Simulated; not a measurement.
# CAgS2 at 10 levels of theory: results, times and hardware

CAgS2 has 4 atoms, and is taken here with a charge of +1 and with spin multiplicity 1. A run at the CCSD(T)/def2-TZVPPD level (195 basis functions) took 43 s, on 4 threads of an Arm Neoverse N1. Every run below took under a minute.

Neighbour distances: Ag–S 2.43 Å, C–S 1.52 to 1.59 Å. Single points, computed with an electronic-structure code. Settings: core potential. Each one ran with 4 threads of an Arm Neoverse N1.

| Method | Basis | Energy (hartree) | Correlation energy (hartree) | HOMO–LUMO gap (eV) | Wall time | Notes |
| --- | --- | --- | --- | --- | --- | --- |
| PBE-D4 | def2-TZVPPD (195 functions) | −980.90639 | – | – | 2.7 s |  |
| revPBE-D4 | def2-TZVPPD (195 functions) | −981.19605 | – | – | 2.7 s |  |
| B97M-V | def2-TZVPPD (195 functions) | −981.06036 | – | – | 11 s |  |
| r²SCAN-D4 | def2-TZVPPD (195 functions) | −981.24527 | – | – | 6.0 s |  |
| B3LYP-D4 | def2-TZVPPD (195 functions) | −981.36116 | – | – | 4.1 s |  |
| HSE06-D4 | def2-TZVPPD (195 functions) | −980.92726 | – | – | 4.0 s |  |
| PBE0-D4 | def2-TZVPPD (195 functions) | −980.94392 | – | 4.56 | 4.0 s |  |
| B2PLYP | def2-TZVPPD (195 functions) | −980.90704 | – | – | 7.0 s | 11 frozen orbitals |
| MP2 | def2-QZVPPD (309 functions) | −980.14050 | −1.25300 | – | 14 s | 11 frozen orbitals |
| CCSD(T) | def2-TZVPPD (195 functions) | −980.03435 | −1.17123 | – | 43 s | 11 frozen orbitals |

On like hardware and at like settings, PBE0-D4/def2-TZVPPD took about 1.5 times as long as PBE-D4/def2-TZVPPD, B2PLYP/def2-TZVPPD about 2.6 times and CCSD(T)/def2-TZVPPD about 16 times. No ratio to PBE-D4/def2-TZVPPD is drawn for MP2/def2-QZVPPD, since the runs differ in settings.

The CCSD(T)/def2-TZVPPD run was launched with `dft run in.yaml --threads 4 --pin off --events-out ev --progress --plain --max-ram 9574MiB`.

Each time is the wall time of a single run on a shared host, where other jobs can slow it. The times of the program are those of a development build of December 2026. Unless noted, its times include a search for a lower state from other starts. Results belong to these settings; their convergence is not shown here.
